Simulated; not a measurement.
# C6H3ClSe: results and run times by method

C6H3ClSe (SMILES C#Cc1[se]ccc1Cl) has 11 atoms, and is taken here as neutral and with spin multiplicity 1. A run at the CCSD(T)/def2-SVP level (149 basis functions) took 1.9 min, on 2 threads of an Intel Xeon at 2.5 GHz (Skylake/Cascade Lake).

Neighbour distances: C–Se 1.87 to 1.90 Å, C–Cl 1.73 Å, C–C 1.23 to 1.43 Å, C–H 1.08 to 1.10 Å. Single points, run with an electronic-structure code. Hardware for each run: 2 threads of an Intel Xeon at 2.5 GHz (Skylake/Cascade Lake).
- PBE0 (def2-SVPD, 212 functions; also forces): 25 s; energy −3090.81053 hartree, HOMO–LUMO gap 4.92 eV, dipole 1.61 D
- MP2 (def2-TZVPP, 318 functions; 20 frozen orbitals): 58 s; energy −3089.68367 hartree, correlation energy −1.39610 hartree
- CCSD(T) (def2-SVP, 149 functions; 20 frozen orbitals): 1.9 min; energy −3088.80055 hartree, correlation energy −1.22426 hartree

No ratio to PBE0/def2-SVPD is drawn for MP2/def2-TZVPP or CCSD(T)/def2-SVP, since the runs differ in settings.

Another geometry was used too. Neighbour distances: C–Se 1.85 to 1.88 Å, C–Cl 1.72 Å, C–C 1.20 to 1.41 Å, C–H 1.05 to 1.08 Å. Single point, computed with an electronic-structure code. Settings: def2-SVP (149 functions); no search from other starts. r²SCAN-D4 took 6.3 s on 2 threads of an Intel Xeon at 2.5 GHz (Skylake/Cascade Lake). Result: energy −3091.33566 hartree, HOMO–LUMO gap 3.63 eV.

The CCSD(T)/def2-SVP run was launched with `dft run input.yaml --threads 2 --pin off --max-ram 5220MiB --events-out events.jsonl --progress --plain --runs-dir runs`.

Times are wall-clock times, each measured once on a shared host, where other jobs can slow it. The program was a development build of December 2026, and later builds may differ in speed. Unless noted, its times include a search for a lower state from other starts. The results hold for the settings shown, and need not be converged.
